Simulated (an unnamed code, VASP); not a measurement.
# The cost of calculations on HfTa3

The system is a crystal of composition HfTa3. A relaxation of cell and atoms at the r²SCAN level (4 atoms, 12×12×12 k mesh) finished in 62 s in the unnamed code, on 1 thread of an Intel Xeon 6975P-C (Granite Rapids).

Starting cell: 4 atoms, space group Fm-3m, edges of 4.685 Å, angles of 60°, 18.18 Å³ per atom. Relaxation of cell and atoms, computed with the unnamed code. Settings: plane waves to 500 eV with PAW; a 12×12×12 k mesh; no spin polarisation. r²SCAN took 62 s on 1 thread of an Intel Xeon 6975P-C (Granite Rapids). Result: relaxed volume 18.91 Å³/atom, no gap.

Another cell: 4 atoms, space group Fm-3m, edges of 4.706 Å, angles of 60°, 18.43 Å³ per atom. Single point, computed with VASP 6.6.1. Settings: plane waves to 500 eV with PAW (Hf_pv, Ta_pv); a 6×6×6 k mesh; no spin polarisation; PBEsol. Result: no gap, pressure −0.3 GPa.

The r²SCAN run was launched with `dft run input.yaml --threads 1 --pin off --max-ram 2560MiB --backend cpu --events-out ev --progress --plain --runs-dir out`.

Times are wall-clock times, each measured once on a host shared with other jobs, which makes it rough. The unnamed code was a development build of December 2026, and later builds may differ in speed. The results hold for the settings shown, and need not be converged.
